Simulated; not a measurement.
# How long does HSE06 take for B64N63I?

The system is a supercell of composition B64N63I with a charge of +2 per cell. A run at the HSE06 level (128 atoms, 1×1×1 shifted k mesh) took 28 s, on one NVIDIA GB300 GPU and 8 threads of an Arm Neoverse V2. Every run below took under a minute.

Cell: 128 atoms, edges of 10.199 Å, angles of 60°, 5.86 Å³ per atom. Single point with forces, populations and analysis of states, computed with an electronic-structure code. Settings: plane waves to 420 eV with PAW; a 1×1×1 shifted k mesh; no spin polarisation; symmetry off. HSE06 took 28 s on one NVIDIA GB300 GPU and 8 threads of an Arm Neoverse V2. Result: gap 5.56 eV, largest force 0.194 eV/Å.

Starting cell: 128 atoms, edges of 10.199 Å, angles of 60°, 5.86 Å³ per atom. Its atoms' positions may differ from those above. Relaxation of the atoms, computed with an electronic-structure code. Further output: populations. Settings: plane waves to 420 eV with PAW; a 1×1×1 shifted k mesh; no spin polarisation; symmetry off. PBEsol took 11 s on one NVIDIA GB300 GPU and 8 threads of an Arm Neoverse V2. Result: gap 4.03 eV.

The HSE06 run was launched with `dft run in.yaml --threads 8 --pin off --max-ram 118750MiB --runs-dir r --events-out ev --progress --plain --backend cuda --devices 0,`.

Each time is the wall time of a single run on a shared host, where other jobs can slow it. Other jobs may have used the GPU too. The program was a development build of December 2026, and later builds may differ in speed. Gaps lie between the cell's highest filled and lowest empty level on the k mesh. The 1×1×1 mesh is coarse, and a denser one would cost more. The results hold for the settings shown, and need not be converged.
